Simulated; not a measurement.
# ScFe3 at 2 levels of theory: results, times and hardware

The system is a crystal of composition ScFe3. A relaxation of cell and atoms at the r²SCAN level (8 atoms, 12×12×10 k mesh) finished in 13 min, on 4 threads of an Intel Xeon Platinum 8259CL (Cascade Lake).

Starting cell: 8 atoms, space group P6_3/mmc, edges of 5.487, 5.487 and 4.352 Å, angles of 90°, 90° and 120°, 14.18 Å³ per atom. Relaxations of cell and atoms, computed with an electronic-structure code. Further output: populations. Settings: a 12×12×10 k mesh; spin-polarised.

| Method | Basis | Relaxed volume (Å³/atom) | Gap (eV) | Net moment (μB) | Wall time | Hardware | Notes |
| --- | --- | --- | --- | --- | --- | --- | --- |
| PBE | PAW, 420 eV | 14.16 | none | 13.40 | 20 min | 1 thread, Intel Xeon Platinum 8259CL (Cascade Lake) |  |
| r²SCAN | PAW, 500 eV | 14.39 | none | 14.60 | 13 min | 4 threads, Intel Xeon Platinum 8259CL (Cascade Lake) | also fields on a grid |

No cost ratio is given, since the runs differ in hardware and settings.

The r²SCAN run was launched with `dft run input.yaml --threads 4 --pin off --max-ram 10240MiB --backend cpu --events-out ev --progress --plain --runs-dir out`.

Times are wall-clock times, each measured once on a shared host, where other jobs can slow it. The program was a development build of December 2026, and later builds may differ in speed. With spin, its times can include a search for a lower state. Some runs may not have reached the lowest state. The results hold for the settings shown, and need not be converged.
